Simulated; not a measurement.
# In2I4Cl2 at 6 levels of theory: results, times and hardware

In2I4Cl2 has 8 atoms, and is taken here as neutral and with spin multiplicity 1. A run at the MP2/def2-SVP level (192 basis functions) finished in 9.0 s, on 4 threads of an Arm Neoverse V2, building on an earlier run. Every run below took under a minute.

Neighbour distances: In–I 2.67 Å, In–Cl 2.57 Å. Single points, run with an electronic-structure code. Settings: no search from other starts. Hardware for each run: 4 threads of an Arm Neoverse V2.
- PBE-D4 (def2-TZVP, 374 functions; core potential; started from an earlier run): 9.5 s; energy −2491.50199 hartree, HOMO–LUMO gap 2.80 eV
- r²SCAN-D4 (def2-TZVP, 374 functions; core potential; started from an earlier run): 22 s; energy −2492.46697 hartree, HOMO–LUMO gap 3.24 eV
- HF (STO-3G, 180 functions): 10 s; energy −39678.29366 hartree, HOMO–LUMO gap 12.33 eV
- CAM-B3LYP-D4 (def2-TZVP, 374 functions; core potential; started from an earlier run): 32 s; energy −2491.91509 hartree, HOMO–LUMO gap 6.77 eV
- PBE0-D4 (def2-TZVP, 374 functions; core potential; started from an earlier run): 30 s; energy −2491.67863 hartree, HOMO–LUMO gap 4.66 eV
- MP2 (def2-SVP, 192 functions; 34 frozen orbitals; core potential; started from an earlier run): 9.0 s; energy −2485.02584 hartree, correlation energy −0.89493 hartree

No ratio to PBE-D4/def2-TZVP is drawn for the higher levels, because of different settings or a start from an earlier run.

The MP2/def2-SVP run was launched with `dft run in.yaml --threads 4 --pin off --events-out ev --progress --plain --max-ram 6963MiB`.

Times are wall-clock times, each measured once on a host shared with other jobs, which makes it rough. The times of the program are those of a development build of December 2026. The results hold for the settings shown, and need not be converged.
